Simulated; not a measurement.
# The cost of calculations on C2H9BOSi

C2H9BOSi (SMILES OCCB[SiH3]) has 14 atoms, and is taken here as neutral and with spin multiplicity 1. A geometry optimisation at the PBE0-D4/STO-3G level (38 basis functions) needed 78 s, on 1 thread of an Arm Neoverse V1.

Neighbour distances at the start include: B–Si 1.87 Å, C–O 1.34 Å, C–C 1.54 Å, B–C 1.65 Å. Geometry optimisations, run with an electronic-structure code.

| Method | Basis | Energy (hartree) | Dipole (D) | Wall time | Hardware | Notes |
| --- | --- | --- | --- | --- | --- | --- |
| PBE-D4 | def2-SVP (119 functions) | −470.53351 | 1.59 | 28 s | 2 threads, Intel Xeon 6975P-C (Granite Rapids) |  |
| PBE0-D4 | STO-3G (38 functions) | −465.19146 | 0.99 | 78 s | 1 thread, Arm Neoverse V1 | no search from other starts |

No cost ratio is given, since the runs differ in hardware and settings.

The PBE0-D4/STO-3G run was launched with `dft run input.yaml --threads 1 --pin off --max-ram 2048MiB --backend cpu --events-out ev --progress --plain --runs-dir out`.

Times are wall-clock times, each measured once on a host shared with other jobs, which makes it rough. The program was a development build of December 2026, and later builds may differ in speed. Unless noted, its times include a search for a lower state from other starts. The results hold for the settings shown, and need not be converged.
